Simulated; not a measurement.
# WNH7F at 2 levels of theory: results, times and hardware

WNH7F has 10 atoms, and is taken here as neutral and with spin multiplicity 2. A geometry optimisation at the PBE0-D4/def2-SVP level (95 basis functions) finished in 26 s, on 2 threads of an Arm Neoverse V1. Every run below took under a minute.

Neighbour distances at the start: W–F 1.88 Å, W–N 2.36 Å, W–H 1.71 to 1.73 Å, N–H 1.02 to 1.03 Å. Geometry optimisation, run with an electronic-structure code. Settings: def2-SVP (95 functions); unrestricted; core potential. PBE0-D4 took 26 s on 2 threads of an Arm Neoverse V1. Result: energy −225.58388 hartree, dipole 5.31 D.

Neighbour distances at the start: W–F 1.89 Å, W–N 2.36 Å, W–H 1.71 Å, N–H 1.02 to 1.04 Å. Geometry optimisation, run with an electronic-structure code. Settings: def2-SVP (95 functions); unrestricted; core potential. B3LYP-D4 took 11 s on 4 threads of an Arm Neoverse V2. Result: energy −225.80083 hartree, dipole 5.30 D.

The PBE0-D4 run was launched with `dft run input.yaml --threads 2 --pin off --max-ram 3072MiB --backend cpu --events-out ev --progress --plain --runs-dir out`.

Each time is the wall time of a single run on a host shared with other jobs, which makes it rough. The program was a development build of December 2026, and later builds may differ in speed. Unless noted, its times include a search for a lower state from other starts. The results hold for the settings shown, and need not be converged.
